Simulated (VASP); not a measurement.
# The cost of calculations on EuC2N2S2

The system is a crystal of composition EuC2N2S2. A run at the r²SCAN level (14 atoms, 2×2×2 k mesh) took 11 min in VASP, with 4 MPI ranks on an Intel Xeon Platinum 8488C (Sapphire Rapids).

Cell: 14 atoms, space group C2/c, edges of 5.907, 5.907 and 8.157 Å, angles of 88.7°, 88.7° and 68°, 18.84 Å³ per atom. Single points with forces, stress and populations, run with VASP 6.6.1. Settings: a 2×2×2 k mesh; spin-polarised.
- PBE (plane waves to 600 eV with PAW (C, Eu, N, S)): 9.3 min with 1 MPI rank on an Intel Xeon; gap 0.84 eV, pressure 1.9 GPa, largest force 3.271 eV/Å, net moment 14.00 μB
- r²SCAN (plane waves to 800 eV with PAW (C, Eu, N, S); also fields on a grid): 11 min with 4 MPI ranks on an Intel Xeon Platinum 8488C (Sapphire Rapids); gap 1.02 eV, pressure 0.1 GPa, largest force 2.773 eV/Å, net moment 14.00 μB

No ratio is drawn from the two times, since the runs differ in hardware and settings. The forces show that the atoms are well away from equilibrium. The time of r²SCAN includes a first step with PBE, which took 5.6 min.

Each step of the r²SCAN run was launched with `mpirun -np 4 vasp_std > vasp.out`.

Times are wall-clock times, each measured once on a host shared with other jobs, which makes it rough. Gaps are read on the k mesh, which can miss the band edges. The results hold for the settings shown, and need not be converged.
